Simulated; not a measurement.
# What LDA and CCSD(T) cost for CH6BFOSi

CH6BFOSi (SMILES B[SiH2]C(O)F) has 11 atoms, and is taken here as neutral and with spin multiplicity 1. A run at the CCSD(T)/def2-TZVPP level (250 basis functions) needed 2.2 min, on 4 threads of an Arm Neoverse V2. Every run below took under five minutes.

Neighbour distances include: Si–C 1.92 Å, B–Si 2.01 Å, C–F 1.40 Å, C–O 1.38 Å. Single points, run with an electronic-structure code. Hardware for each run: 4 threads of an Arm Neoverse V2.

| Method | Basis | Energy (hartree) | Correlation energy (hartree) | HOMO–LUMO gap (eV) | Dipole (D) | Wall time | Notes |
| --- | --- | --- | --- | --- | --- | --- | --- |
| LDA | def2-TZVPP (250 functions) | −528.16367 | – | 3.15 | – | 1.0 s |  |
| BLYP-D4 | def2-TZVPP (250 functions) | −531.13650 | – | 3.42 | – | 1.8 s |  |
| B97M-V | def2-TZVPP (250 functions) | −531.05605 | – | 3.93 | – | 8.0 s |  |
| r²SCAN-D4 | def2-TZVPP (250 functions) | −531.03306 | – | 3.95 | 1.41 | 3.5 s | also forces |
| HSE06-D4 | def2-TZVPP (250 functions) | −530.78307 | – | 4.97 | – | 2.7 s |  |
| LC-ωPBE | def2-TZVPP (250 functions) | −530.94793 | – | 10.86 | – | 2.3 s |  |
| PBE0-D4 | def2-TZVPP (250 functions) | −530.80202 | – | 5.75 | – | 2.5 s |  |
| PBE-QIDH | def2-TZVPP (250 functions) | −530.67730 | – | – | – | 4.9 s | 9 frozen orbitals |
| MP2 | def2-QZVPP (478 functions) | −530.31132 | −0.94737 | – | – | 18 s | 9 frozen orbitals |
| RPA@PBE | def2-TZVPP (250 functions) | −530.73482 | −1.45489 | – | – | 4.4 s | 9 frozen orbitals |
| CCSD(T) | def2-TZVPP (250 functions) | −530.29898 | −0.95472 | – | – | 2.2 min | 9 frozen orbitals |

At the same numerical settings on the same kind of machine, PBE-QIDH/def2-TZVPP took about 4.9 times as long as LDA/def2-TZVPP, RPA@PBE/def2-TZVPP about 4.4 times and CCSD(T)/def2-TZVPP about 130 times. No ratio to LDA/def2-TZVPP is drawn for r²SCAN-D4/def2-TZVPP or MP2/def2-QZVPP, since the runs differ in settings.

Times are wall-clock times, each measured once on a shared host, where other jobs can slow it. The times of the program are those of a development build of December 2026. Unless noted, its times include a search for a lower state from other starts. Results belong to these settings; their convergence is not shown here.
